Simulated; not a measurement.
# Timings for YbAuS3: PBE and r²SCAN

The system is a crystal of composition YbAuS3. A run at the r²SCAN level (5 atoms, 10×10×6 k mesh) took 2.9 min, on 1 thread of an Intel Xeon Platinum 8488C (Sapphire Rapids). Every run below took under five minutes.

Cell: 5 atoms, space group P4mm, edges of 3.804, 3.804 and 7.351 Å, angles of 90°, 21.27 Å³ per atom. Single points with forces, stress, bands on a path, DOS, Bader charges, populations and fields on a grid, computed with an electronic-structure code. Settings: a 10×10×6 k mesh; no spin polarisation. Hardware for each run: 1 thread of an Intel Xeon Platinum 8488C (Sapphire Rapids).

| Method | Basis | Gap (eV) | Pressure (GPa) | Largest force (eV/Å) | Wall time |
| --- | --- | --- | --- | --- | --- |
| PBE | PAW, 420 eV | none | 0.0 | 0.001 | 96 s |
| r²SCAN | PAW, 500 eV | none | −1.1 | 0.161 | 2.9 min |

No cost ratio is given, since the runs differ in settings.

The r²SCAN run was launched with `dft run input.yaml --threads 1 --pin off --max-ram 2560MiB --backend cpu --events-out ev --progress --plain --runs-dir out`.

Times are wall-clock times, each measured once on a shared host, where other jobs can slow it. The times of the program are those of a development build of December 2026. The results hold for the settings shown, and need not be converged.
